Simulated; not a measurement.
# What PBE and PBE0 cost for VCl3

VCl3 has 4 atoms, and is taken here with a charge of −1 and with spin multiplicity 2. A run at the PBE0-D4/def2-TZVPD level (186 basis functions) took 20 s, on 4 threads of an Arm Neoverse V1, building on an earlier run. Every run below took under a minute.

Neighbour distances: V–Cl 2.12 Å. Single points, computed with an electronic-structure code. Settings: def2-TZVPD (186 functions); unrestricted; no search from other starts; started from an earlier run. Hardware for each run: 4 threads of an Arm Neoverse V1.

| Method | Energy (hartree) | Wall time |
| --- | --- | --- |
| PBE-D4 | −2324.09495 | 21 s |
| r²SCAN-D4 | −2324.76750 | 26 s |
| PBE0-D4 | −2324.21726 | 20 s |

No ratio to PBE-D4 is drawn for r²SCAN-D4 or PBE0-D4, because of a start from an earlier run. The highest filled level lies above zero in at least one run, where the extra charge is then held only by the finite basis. ⟨S²⟩ of the unrestricted determinant reaches 1.76, against 0.75 for a pure spin state.

The PBE0-D4 run was launched with `dft run in.yaml --threads 4 --pin off --events-out ev --progress --plain --max-ram 3916MiB`.

Each time is the wall time of a single run on a shared host, where other jobs can slow it. The program was a development build of December 2026, and later builds may differ in speed. Results belong to these settings; their convergence is not shown here.
